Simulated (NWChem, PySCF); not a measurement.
# CH3BrSi at 6 levels of theory: results, times and hardware

CH3BrSi (SMILES C[Si]Br) has 6 atoms, and is taken here as neutral and with spin multiplicity 1. A run at the G₀W₀@SVWN5/def2-SVP level (79 basis functions) needed 2.9 s in PySCF, on 1 thread of an Intel Xeon Platinum 8488C (Sapphire Rapids).

Neighbour distances: Si–Br 2.26 Å, Si–C 1.89 Å, C–H 1.09 to 1.10 Å. Single points, computed with PySCF 2.14.0.

| Method | Basis | Energy (hartree) | HOMO–LUMO gap (eV) | Dipole (D) | Wall time | Hardware | Notes |
| --- | --- | --- | --- | --- | --- | --- | --- |
| PBE | pcseg-1 (74 functions) | −2902.66692 | 2.14 | 1.78 | 54 s | 1 thread, Intel Xeon at 2.5 GHz (Skylake/Cascade Lake) | also forces |
| r²SCAN | 6-311G** (106 functions) | −2903.47202 | 2.43 | 2.02 | 78 s | 1 thread, Intel Xeon at 2.5 GHz (Skylake/Cascade Lake) | also forces |
| HF | def2-SVP (79 functions) | −2900.53596 | 9.65 | 2.15 | 16 s | 1 thread, Intel Xeon at 2.5 GHz (Skylake/Cascade Lake) | also forces |
| B3LYP | 6-31G* (75 functions) | −2903.29734 | 3.63 | 2.15 | 47 s | 1 thread, Intel Xeon at 2.5 GHz (Skylake/Cascade Lake) | Cartesian functions; also forces |
| PBE0 | def2-SVP (79 functions) | −2902.66285 | 4.02 | 1.90 | 49 s | 1 thread, Intel Xeon at 2.5 GHz (Skylake/Cascade Lake) | also forces |
| G₀W₀@SVWN5 | def2-SVP (79 functions) | – | 7.70 | – | 2.9 s | 1 thread, Intel Xeon Platinum 8488C (Sapphire Rapids) |  |

No ratio to PBE/pcseg-1 is drawn for the higher levels, since the runs differ in hardware or settings. The GW gap is that between quasiparticle levels.

The geometry is the same as above. Single points with forces, run with NWChem 7.3.0. Each run used 1 thread of an Intel Xeon 6975P-C (Granite Rapids).

| Method | Basis | Energy (hartree) | HOMO–LUMO gap (eV) | Dipole (D) | Notes |
| --- | --- | --- | --- | --- | --- |
| PBE | pcseg-1 | −2902.66693 | – | – |  |
| r²SCAN | 6-311G** (106 functions) | −2903.47201 | 2.43 | 2.02 |  |
| B3LYP | 6-31G* (75 functions) | −2903.29734 | – | 2.15 | Cartesian functions |

No ratio to PBE/pcseg-1 is drawn for r²SCAN/6-311G** or B3LYP/6-31G*, since the runs differ in settings.

The G₀W₀@SVWN5/def2-SVP run was launched with `OMP_NUM_THREADS=1 python input.py`.

Each time is the wall time of a single run on a shared host, where other jobs can slow it. Results belong to these settings; their convergence is not shown here.
